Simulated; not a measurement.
# What PBE and CCSD(T) cost for GeSiH4O4Cl4

GeSiH4O4Cl4 has 14 atoms, and is taken here as neutral and with spin multiplicity 1. A run at the CCSD(T)/def2-TZVPP level needed 34 s, on one NVIDIA H100 GPU and 4 threads of an AMD EPYC 7R13 (Zen 3). Every run below took under a minute.

Neighbour distances: Ge–Cl 2.13 to 2.14 Å, Si–O 1.64 to 1.66 Å, O–H 0.96 Å. No bond of normal length joins GeCl4 and SiH4O4, which come within 2.49 Å. Single points, computed with an electronic-structure code. Settings: def2-TZVPP. Each run used one NVIDIA H100 GPU and 4 threads of an AMD EPYC 7R13 (Zen 3).

| Method | Energy (hartree) | Dipole (D) | Wall time | Notes |
| --- | --- | --- | --- | --- |
| LDA | −4498.82313 | 1.05 | 6.6 s | also forces |
| PBE-D4 | −4509.69768 | 1.06 | 6.7 s | also forces |
| B97M-V | −4510.18743 | 1.10 | 6.4 s | also forces |
| r²SCAN-D4 | −4510.92711 | 1.14 | 7.0 s | also forces |
| B3LYP-D4 | −4511.36035 | 1.09 | 6.1 s | also forces |
| PBE0-D4 | −4509.92367 | 1.13 | 5.3 s | also forces |
| ωB97M-V | −4510.92166 | 1.14 | 6.3 s | also forces |
| B2PLYP | −4510.02311 | – | 4.7 s |  |
| MP2 | −4506.77853 | – | 5.8 s |  |
| CCSD(T) | −4506.92486 | – | 34 s |  |

No ratio to PBE-D4 is drawn for the higher levels, because of different settings or a GPU on a shared host.

Times are wall-clock times, each measured once on a host shared with other jobs, which makes it rough. Other jobs may have used the GPU too. The times of the program are those of a development build of December 2026. Unless noted, its times include a search for a lower state from other starts. The results hold for the settings shown, and need not be converged.
